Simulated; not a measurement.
Timings for C2In: PBE, PBE0 and more

C2In has 3 atoms, and is taken here as neutral and with spin multiplicity 2. A run at the PBE0-D4/def2-TZVPP level (112 basis functions) finished in 4.8 s, on 2 threads of an Arm Neoverse V1. Every run below took under a minute.

Neighbour distances: In–C 2.39 Å, C–C 1.30 Å. The geometry need not be a minimum. Single points with forces, computed with an electronic-structure code. Settings: def2-TZVPP (112 functions); unrestricted; core potential. Each run used 2 threads of an Arm Neoverse V1.

Method     Energy (hartree)  Dipole (D)  Wall time
PBE-D4     −266.12214        4.10        6.5 s
r²SCAN-D4  −266.23293        3.80        18 s
PBE0-D4    −266.10948        3.71        4.8 s
ωB97M-V    −266.12672        3.51        22 s

No ratio to PBE-D4 is drawn for r²SCAN-D4, PBE0-D4 or ωB97M-V, because of searches for a lower state.

The PBE0-D4 run was launched with:
    dft run in.yaml --threads 2 --pin off --events-out ev --progress --plain --max-ram 3481MiB

Times are wall-clock times, each measured once on a host shared with other jobs, which makes it rough. The times of the program are those of a development build of December 2026. Unless noted, its times include a search for a lower state from other starts. The results hold for the settings shown, and need not be converged.
